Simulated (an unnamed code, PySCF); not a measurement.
# The cost of calculations on C5H6O

C5H6O (SMILES C#CC=COC) has 12 atoms, and is taken here as neutral and with spin multiplicity 1. A run at the CCSD(T)/def2-SVP level (114 basis functions) finished in 44 s in the unnamed code, on 2 threads of an AMD EPYC (Zen 3).

Neighbour distances: C–O 1.35 to 1.41 Å, C–C 1.20 to 1.41 Å, C–H 1.05 to 1.09 Å. TDDFT calculations with polarisability, computed with PySCF 2.14.0 (with in-house routines). Settings: def2-SVPD (171 functions); density fitting. Each run used 1 thread of an Arm Neoverse V1.
- PW91 (6 singlets and 5 triplets): lowest singlet excitation 5.05 eV, HOMO–LUMO gap 4.00 eV
- PBE0 (6 singlets and 2 triplets; also fields on a grid): lowest singlet excitation 5.43 eV, HOMO–LUMO gap 6.00 eV

Another geometry was used too. Neighbour distances: C–O 1.35 to 1.42 Å, C–C 1.23 to 1.42 Å, C–H 1.08 to 1.11 Å. Single points, computed with the unnamed code. Each run used 2 threads of an AMD EPYC (Zen 3).
- MP2 (def2-TZVPP, 270 functions; 6 frozen orbitals): 29 s; energy −268.72105 hartree, correlation energy −1.03023 hartree
- CCSD(T) (def2-SVP, 114 functions; 6 frozen orbitals): 44 s; energy −268.30442 hartree, correlation energy −0.91897 hartree

No ratio is drawn from the two times, since the runs differ in settings.

Neighbour distances: C–O 1.35 to 1.41 Å, C–C 1.20 to 1.41 Å, C–H 1.05 to 1.09 Å. Single point, run with the unnamed code. Settings: def2-SVP (114 functions); no search from other starts. r²SCAN-D4 took 4.5 s on 2 threads of an AMD EPYC (Zen 3). Result: energy −268.90061 hartree, HOMO–LUMO gap 4.52 eV.

The CCSD(T)/def2-SVP run was launched with `dft run input.yaml --threads 2 --pin off --max-ram 5220MiB --events-out events.jsonl --progress --plain --runs-dir runs`.

Times are wall-clock times, each measured once on a host shared with other jobs, which makes it rough. The unnamed code was a development build of December 2026, and later builds may differ in speed. Unless noted, its times include a search for a lower state from other starts. The results hold for the settings shown, and need not be converged.
